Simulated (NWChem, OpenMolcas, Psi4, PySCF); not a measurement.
# Timings for InSiNH6: PBE, CCSD(T) and more

InSiNH6 (SMILES N[SiH2][InH2]) has 9 atoms, and is taken here as neutral and with spin multiplicity 1. A run at the CCSD(T)/def2-SVP level (88 basis functions) finished in 26 s in Psi4, on 1 thread of an AMD EPYC 9R45 (Zen 5).

Neighbour distances include: In–Si 2.57 Å, Si–N 1.73 Å, In–H 1.73 to 1.74 Å, Si–H 1.49 to 1.50 Å. Single points, run with Psi4 1.11. Settings: def2-SVP (88 functions); core potential.

| Method | Energy (hartree) | Correlation energy (hartree) | HOMO–LUMO gap (eV) | Dipole (D) | Wall time | Hardware | Notes |
| --- | --- | --- | --- | --- | --- | --- | --- |
| PBE | −537.60294 | – | 2.93 | 1.53 | 12 s | 1 thread, AMD EPYC 9R45 (Zen 5) |  |
| revPBE | −537.80318 | – | 3.01 | 1.52 | 13 s | 1 thread, Intel Xeon 6975P-C (Granite Rapids) |  |
| M06-L | −537.96944 | – | 3.58 | 1.39 | 27 s | 1 thread, Intel Xeon 6975P-C (Granite Rapids) |  |
| TPSS | −537.79439 | – | 3.22 | 1.53 | 31 s | 1 thread, Intel Xeon 6975P-C (Granite Rapids) |  |
| HF | −535.93848 | – | 10.02 | 1.41 | 2.1 s | 1 thread, AMD EPYC 9R45 (Zen 5) |  |
| ωB97M-V | −537.71920 | – | 8.57 | 1.44 | 1.9 min | 1 thread, Intel Xeon 6975P-C (Granite Rapids) |  |
| ωB97X | −537.85408 | – | 8.96 | 1.43 | 14 s | 1 thread, Intel Xeon 6975P-C (Granite Rapids) |  |
| ωB97X-V | −537.75015 | – | 9.01 | 1.43 | 1.7 min | 1 thread, Intel Xeon 6975P-C (Granite Rapids) |  |
| B2PLYP | −537.36099 | – | – | – | 11 s | 1 thread, Intel Xeon 6975P-C (Granite Rapids) | 10 frozen orbitals; density fitting for correlation |
| MP2 | −536.30187 | −0.36343 | – | – | 1.9 s | 1 thread, Intel Xeon 6975P-C (Granite Rapids) | 10 frozen orbitals; density fitting; density fitting for correlation |
| MP3 | −536.33953 | −0.40105 | – | – | 5.4 s | 1 thread, Intel Xeon 6975P-C (Granite Rapids) | 10 frozen orbitals |
| CCSD(T) | −536.36078 | −0.42230 | – | – | 26 s | 1 thread, AMD EPYC 9R45 (Zen 5) | 10 frozen orbitals |

At the same numerical settings on the same kind of machine, TPSS took about 2.4 times as long as revPBE, and ωB97M-V about 8.9 times. No ratio to revPBE is drawn for some of the others, because of different hardware or settings or possibly different loads on the hosts.

The geometry is the same as above. Single points, computed with PySCF 2.14.0. Settings: core potential.

| Method | Basis | Energy (hartree) | Correlation energy (hartree) | HOMO–LUMO gap (eV) | Dipole (D) | Hardware | Notes |
| --- | --- | --- | --- | --- | --- | --- | --- |
| PBE | def2-SVP (88 functions) | −537.60293 | – | 2.93 | 1.53 | 1 thread, Intel Xeon 6975P-C (Granite Rapids) |  |
| r²SCAN | def2-SVP (88 functions) | −537.84313 | – | 3.48 | 1.51 | 1 thread, Intel Xeon 6975P-C (Granite Rapids) |  |
| HF | def2-SVP (88 functions) | −535.93848 | – | 10.02 | 1.41 | 1 thread, Intel Xeon at 2.5 GHz (Skylake/Cascade Lake) | also forces |
| B3LYP | def2-SVP (88 functions) | −537.92599 | – | 4.44 | 1.50 | 1 thread, Intel Xeon 6975P-C (Granite Rapids) |  |
| B2PLYP | def2-SVP (88 functions) | −537.36106 | – | – | – | 1 thread, Intel Xeon 6975P-C (Granite Rapids) | 10 frozen orbitals |
| MP2 | def2-SVPD (124 functions) | −536.33707 | −0.38902 | – | – | 1 thread, Intel Xeon at 2.5 GHz (Skylake/Cascade Lake) | 10 frozen orbitals; also forces |
| CCSD(T) | def2-SVP (88 functions) | −536.36078 | −0.42230 | – | – | 1 thread, Intel Xeon 6975P-C (Granite Rapids) | 10 frozen orbitals |

The geometry is the same as above. Single points, computed with OpenMolcas 26.06. Settings: def2-SVP (88 functions); core potential. Each run used 1 thread of an AMD EPYC 7R43 (Zen 3).

| Method | Energy (hartree) | Correlation energy (hartree) | HOMO–LUMO gap (eV) | Dipole (D) | Notes |
| --- | --- | --- | --- | --- | --- |
| PBE | −537.60293 | – | 2.93 | 1.53 | also forces |
| r²SCAN | −537.84306 | – | 3.48 | 1.51 | also forces |
| HF | −535.93848 | – | 10.02 | 1.41 | also forces |
| PBE0 | −537.64452 | – | 4.92 | 1.45 | also forces |
| B2PLYP | −537.36106 | – | – | – | 10 frozen orbitals |
| MP2 | −536.30218 | −0.36370 | – | – | 10 frozen orbitals |
| CCSD(T) | −536.36078 | −0.42230 | – | – | 10 frozen orbitals |

MP2 gives 86 % of the correlation energy of CCSD(T).

The geometry is the same as above. Single points, computed with NWChem 7.3.0. Settings: def2-SVP (88 functions); core potential. Hardware for each run: 1 thread of an AMD EPYC 9R45 (Zen 5).

| Method | Energy (hartree) | Correlation energy (hartree) | HOMO–LUMO gap (eV) | Dipole (D) | Notes |
| --- | --- | --- | --- | --- | --- |
| PBE | −537.60293 | – | 2.93 | 1.53 | also forces |
| HF | −535.93848 | – | 10.02 | 1.41 | also forces |
| PBE0 | −537.64452 | – | 4.92 | 1.45 | also forces |
| MP2 | −536.30218 | −0.36370 | – | – | 10 frozen orbitals; also forces |
| CCSD(T) | −536.36078 | −0.42230 | – | – | 10 frozen orbitals |

MP2 gives 86 % of the correlation energy of CCSD(T).

The CCSD(T)/def2-SVP (Psi4) run was launched with `python h6innsi_ase.py`.

Times are wall-clock times, each measured once on a host shared with other jobs, which makes it rough. The results hold for the settings shown, and need not be converged.
